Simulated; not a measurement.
# BaYbSnBr at 2 levels of theory: results, times and hardware

The system is a crystal of composition BaYbSnBr. A run at the r²SCAN level (8 atoms, 6×6×4 k mesh) needed 2.2 min, on 1 thread of an Intel Xeon at 2.7 GHz. Every run below took under five minutes.

Cell: 8 atoms, space group P4/nmm, edges of 5.194, 5.194 and 11.189 Å, angles of 90°, 37.73 Å³ per atom. Single points with forces and stress, computed with an electronic-structure code. Settings: no spin polarisation. Each run used 1 thread of an Intel Xeon at 2.7 GHz.

| Method | Basis | k mesh | Gap (eV) | Pressure (GPa) | Largest force (eV/Å) | Wall time |
| --- | --- | --- | --- | --- | --- | --- |
| PBE | PAW, 420 eV | 4×4×2 | none | 0.0 | 0.007 | 25 s |
| r²SCAN | PAW, 500 eV | 6×6×4 | none | −0.5 | 0.196 | 2.2 min |

No cost ratio is given, since the runs differ in settings.

The r²SCAN run was launched with `dft run input.yaml --threads 1 --pin off --max-ram 2560MiB --backend cpu --events-out ev --progress --plain --runs-dir out`.

Each time is the wall time of a single run on a shared host, where other jobs can slow it. The times of the program are those of a development build of December 2026. Results belong to these settings; their convergence is not shown here.
